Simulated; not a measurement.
# Timings for Ga2Al4: PBE, CCSD(T) and more

Ga2Al4 has 6 atoms, and is taken here as neutral and with spin multiplicity 1. A run at the CCSD(T)/def2-SVP level (136 basis functions) took 21 s, on 4 threads of an Arm Neoverse V2, building on an earlier run. Every run below took under a minute.

Neighbour distances: Ga–Al 2.52 to 3.00 Å, Al–Al 2.56 to 2.90 Å. Single points, computed with an electronic-structure code. Settings: no search from other starts. Each one ran with 4 threads of an Arm Neoverse V2.

| Method | Basis | Energy (hartree) | Correlation energy (hartree) | HOMO–LUMO gap (eV) | Dipole (D) | Wall time | Notes |
| --- | --- | --- | --- | --- | --- | --- | --- |
| PBE-D4 | def2-TZVP (244 functions) | −4818.39163 | – | 0.71 | 0.35 | 4.8 s | started from an earlier run; also forces |
| r²SCAN-D4 | def2-TZVP (244 functions) | −4819.34513 | – | 0.85 | – | 11 s | started from an earlier run |
| HF | STO-3G (72 functions) | −4757.53815 | – | 7.10 | – | 1.8 s |  |
| HSE06-D4 | def2-TZVP (244 functions) | −4818.50397 | – | 1.23 | – | 8.0 s | started from an earlier run |
| PBE0-D4 | def2-TZVP (244 functions) | −4818.52562 | – | 1.95 | – | 9.5 s | started from an earlier run |
| ωB97M-V | def2-TZVP (244 functions) | −4819.17946 | – | 5.08 | – | 23 s | started from an earlier run |
| MP2 | def2-TZVP (244 functions) | −4814.90532 | −0.80823 | – | – | 10 s | 38 frozen orbitals; started from an earlier run |
| RPA@PBE | def2-TZVP (244 functions) | −4815.21085 | −1.20012 | – | – | 8.5 s | 38 frozen orbitals; started from an earlier run |
| CCSD(T) | def2-SVP (136 functions) | −4814.01470 | −0.76057 | – | – | 21 s | 38 frozen orbitals; started from an earlier run |

No ratio to PBE-D4/def2-TZVP is drawn for the higher levels, since the runs differ in settings.

The CCSD(T)/def2-SVP run was launched with `dft run in.yaml --threads 4 --pin off --events-out ev --progress --plain --max-ram 4787MiB`.

Each time is the wall time of a single run on a host shared with other jobs, which makes it rough. The program was a development build of December 2026, and later builds may differ in speed. Results belong to these settings; their convergence is not shown here.
